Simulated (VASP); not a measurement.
How long does r²SCAN take for Zr8SeO15?

The system is a supercell of composition Zr8SeO15. A run at the r²SCAN level (24 atoms, 3×3×3 k mesh) finished in 14 min in VASP, with 1 MPI rank on an AMD EPYC 7R13 (Zen 3).

Cell: 24 atoms, edges of 7.170 Å, angles of 60°, 10.86 Å³ per atom. Single points with forces and stress, computed with VASP 6.6.1. Settings: a 3×3×3 k mesh; no spin polarisation.

Method  Basis                       Gap (eV)  Pressure (GPa)  Largest force (eV/Å)  Wall time  Hardware                           Notes
PBE     PAW (O, Se, Zr_sv), 520 eV  2.58      27.0            0.026                 4.7 min    1 MPI rank, AMD EPYC 9R45 (Zen 5)
r²SCAN  PAW (O, Se, Zr_sv), 580 eV  3.05      23.9            0.064                 14 min     1 MPI rank, AMD EPYC 7R13 (Zen 3)  also field gradients

No cost ratio is given, since the runs differ in hardware and settings. The time of r²SCAN includes a first step with PBE, which took 4.1 min. A busy host probably lengthened the run of r²SCAN.

Each step of the r²SCAN run was launched with:
    mpirun -np 1 vasp_std > vasp.out

Each time is the wall time of a single run on a host shared with other jobs, which makes it rough. Gaps lie between the cell's highest filled and lowest empty level on the k mesh. Results belong to these settings; their convergence is not shown here.
